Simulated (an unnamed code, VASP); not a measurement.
# The cost of calculations on CsHO

The system is a crystal of composition CsHO. A relaxation of cell and atoms at the r²SCAN+rVV10 level (6 atoms, 6×4×6 k mesh) finished in 3.3 min in the unnamed code, on 2 threads of an Arm Neoverse V2.

Starting cell: 6 atoms, space group Pmmn, edges of 4.939, 6.140 and 4.137 Å, angles of 90°, 20.91 Å³ per atom. Relaxation of cell and atoms, computed with the unnamed code. Settings: plane waves to 500 eV with PAW; a 6×4×6 k mesh; no spin polarisation. r²SCAN+rVV10 took 3.3 min on 2 threads of an Arm Neoverse V2. Result: relaxed volume 18.26 Å³/atom, gap 4.44 eV.

The cell is the same as at the start above. Single point with forces and stress, run with VASP 6.6.1. Settings: plane waves to 600 eV with PAW (Cs_sv, H, O); a 6×6×4 k mesh; no spin polarisation; PBEsol. Result: gap 2.99 eV, pressure 0.1 GPa, largest force 0.161 eV/Å.

The r²SCAN+rVV10 run was launched with `dft run input.yaml --threads 2 --pin off --max-ram 2211MiB --backend cpu --events-out ev --progress --plain --runs-dir out`.

Each time is the wall time of a single run on a host shared with other jobs, which makes it rough. The times of the unnamed code are those of a development build of December 2026. Gaps are read on the k mesh, which can miss the band edges. The results hold for the settings shown, and need not be converged.
